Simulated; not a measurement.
The cost of calculations on CH5Al2Cl

CH5Al2Cl has 9 atoms, and is taken here as neutral and with spin multiplicity 1. A run at the r²SCAN-D4/def2-SVP level (93 basis functions) finished in 1.5 s, on 1 thread of an Intel Xeon 6975P-C (Granite Rapids).

Neighbour distances include: Al–Cl 2.03 Å, Al–Al 2.64 Å, Al–C 1.91 to 1.98 Å, Al–H 1.56 to 1.67 Å. No bond of normal length joins CH3Al2Cl, H and H, which come within 0.82 Å. Single points, computed with an electronic-structure code. Hardware for each run: 1 thread of an Intel Xeon 6975P-C (Granite Rapids).

Method     Basis                    Energy (hartree)  HOMO–LUMO gap (eV)  Wall time  Notes
r²SCAN-D4  def2-SVP (93 functions)  −985.66606        3.35                1.5 s      no search from other starts
HF         STO-3G (37 functions)    −972.76539        –                   0.16 s

No ratio is drawn from the two times, since the runs differ in settings.

The r²SCAN-D4/def2-SVP run was launched with:
    dft run input.yaml --threads 1 --pin off --max-ram 2610MiB --events-out events.jsonl --progress --plain --runs-dir runs

Each time is the wall time of a single run on a host shared with other jobs, which makes it rough. The times of the program are those of a development build of December 2026. Unless noted, its times include a search for a lower state from other starts. Results belong to these settings; their convergence is not shown here.
